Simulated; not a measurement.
Timings for C4H8OS3: HF and r²SCAN

C4H8OS3 (SMILES CSSC1CCS1=O) has 16 atoms, and is taken here as neutral and with spin multiplicity 1. A run at the r²SCAN-D4/def2-SVP level (164 basis functions) needed 2.8 s, on 4 threads of an Arm Neoverse V1.

Neighbour distances include: S–S 2.03 Å, S–O 1.46 Å, C–S 1.82 to 1.87 Å, C–C 1.52 Å. Single points, run with an electronic-structure code. Hardware for each run: 4 threads of an Arm Neoverse V1.

Method     Basis                     Energy (hartree)  Wall time  Notes
r²SCAN-D4  def2-SVP (164 functions)  −1426.21242       2.8 s      no search from other starts
HF         STO-3G (60 functions)     −1407.48094       0.32 s

No ratio is drawn from the two times, since the runs differ in settings.

The r²SCAN-D4/def2-SVP run was launched with:
    dft run input.yaml --threads 4 --pin off --max-ram 7830MiB --events-out events.jsonl --progress --plain --runs-dir runs

Times are wall-clock times, each measured once on a host shared with other jobs, which makes it rough. The times of the program are those of a development build of December 2026. Unless noted, its times include a search for a lower state from other starts. Results belong to these settings; their convergence is not shown here.
